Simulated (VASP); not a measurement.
# How long does r²SCAN take for Ti3SiP2?

The system is a crystal of composition Ti3SiP2. A run at the r²SCAN+U level (12 atoms, 11×11×2 k mesh) needed 21 min in VASP, with 4 MPI ranks on an Intel Xeon Platinum 8488C (Sapphire Rapids).

Cell: 12 atoms, space group P6_3/mmc, edges of 3.392, 3.392 and 19.513 Å, angles of 90°, 90° and 60°, 16.21 Å³ per atom. Single point with forces and stress, computed with VASP 6.6.1. Settings: plane waves to 500 eV with PAW (P, Si, Ti_sv); an 11×11×2 k mesh; no spin polarisation. PBE took 17 min with 1 MPI rank on an AMD EPYC (Zen 5). Result: no gap, pressure 5.1 GPa, largest force 2.906 eV/Å.

The forces show that the atoms are well away from equilibrium.

Another cell: 12 atoms, space group P6_3/mmc, edges of 3.363, 3.363 and 19.345 Å, angles of 90°, 90° and 60°, 15.79 Å³ per atom. Single point with forces and stress, computed with VASP 6.6.1. Settings: plane waves to 550 eV with PAW (P, Si, Ti_sv); an 11×11×2 k mesh; no spin polarisation. r²SCAN+U (U = 3.74 eV on Ti) took 21 min with 4 MPI ranks on an Intel Xeon Platinum 8488C (Sapphire Rapids). Result: no gap, pressure 14.7 GPa, largest force 3.969 eV/Å.

The forces show that the atoms are well away from equilibrium. The time of r²SCAN+U includes a first step with PBE, which took 5.8 min. A busy host probably lengthened the run of r²SCAN+U.

Each step of the r²SCAN+U run was launched with `mpirun -np 4 vasp_std > vasp.out`.

Times are wall-clock times, each measured once on a shared host, where other jobs can slow it. Results belong to these settings; their convergence is not shown here.
